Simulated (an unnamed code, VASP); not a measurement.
Timings for PtBi: PBE, HSE06 and more

The system is a crystal of composition PtBi. A run at the HSE06 level (2 atoms, 6×6×6 k mesh) finished in 28 s in the unnamed code, on 2 threads of an Arm Neoverse V2.

Cell: 2 atoms, space group F-43m, edges of 4.414 Å, angles of 60°, 30.40 Å³ per atom. Single points with forces and stress, run with the unnamed code. Settings: no spin polarisation. Each one ran with 2 threads of an Arm Neoverse V2.

Method  Basis        k mesh    Gap (eV)  Pressure (GPa)  Wall time  Notes
PBE     PAW, 420 eV  10×10×10  none      0.0             2.2 s
r²SCAN  PAW, 500 eV  10×10×10  none      −2.5            8.2 s      also populations and fields on a grid
HSE06   PAW, 420 eV  6×6×6     none      −3.1            28 s       also populations and fields on a grid

No ratio to PBE is drawn for r²SCAN or HSE06, since the runs differ in settings.

The cell is the same as above. Single points, computed with VASP 6.6.1. Settings: no spin polarisation.

Method  Basis                   k mesh    Gap (eV)  Pressure (GPa)
PBE     PAW (Bi_d, Pt), 500 eV  10×10×10  none      0.0
r²SCAN  PAW (Bi_d, Pt), 550 eV  10×10×10  none      −2.3
HSE06   PAW (Bi_d, Pt), 400 eV  6×6×6     none      −3.0

The HSE06 (unnamed code) run was launched with:
    dft run input.yaml --threads 2 --pin off --max-ram 2662MiB --backend cpu --events-out ev --progress --plain --runs-dir out

Times are wall-clock times, each measured once on a host shared with other jobs, which makes it rough. The times of the unnamed code are those of a development build of December 2026. Results belong to these settings; their convergence is not shown here.
